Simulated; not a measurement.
What r²SCAN and CCSD(T) cost for CH4ClGaGe

CH4ClGaGe (SMILES [CH3][GeH-][Ga+][Cl]) has 8 atoms, and is taken here as neutral and with spin multiplicity 1. A run at the CCSD(T)/def2-SVP level (116 basis functions) needed 17 s, on 2 threads of an Arm Neoverse V2. Every run below took under a minute.

Neighbour distances include: Ga–Ge 2.45 Å, Ga–Cl 2.17 Å, Ge–C 2.01 Å, Ge–H 1.60 Å. Single points, run with an electronic-structure code. Each one ran with 2 threads of an Arm Neoverse V2.

Method   Basis                       Energy (hartree)  Correlation energy (hartree)  Wall time  Notes
MP2      def2-TZVPP (225 functions)  −4499.20450       −0.83171                      7.8 s      24 frozen orbitals
CCSD(T)  def2-SVP (116 functions)    −4498.41357       −0.75605                      17 s       24 frozen orbitals

No ratio is drawn from the two times, since the runs differ in settings.

Another geometry was used too. Neighbour distances include: Ga–Ge 2.61 Å, Ga–Cl 2.14 Å, Ge–C 2.03 Å, Ge–H 1.65 Å. Single point, run with an electronic-structure code. Settings: def2-SVP (116 functions); no search from other starts. r²SCAN-D4 took 3.3 s on 2 threads of an Arm Neoverse V2. Result: energy −4501.85245 hartree, HOMO–LUMO gap 1.95 eV.

The CCSD(T)/def2-SVP run was launched with:
    dft run input.yaml --threads 2 --pin off --max-ram 4350MiB --events-out events.jsonl --progress --plain --runs-dir runs

Each time is the wall time of a single run on a host shared with other jobs, which makes it rough. The times of the program are those of a development build of December 2026. Unless noted, its times include a search for a lower state from other starts. Results belong to these settings; their convergence is not shown here.
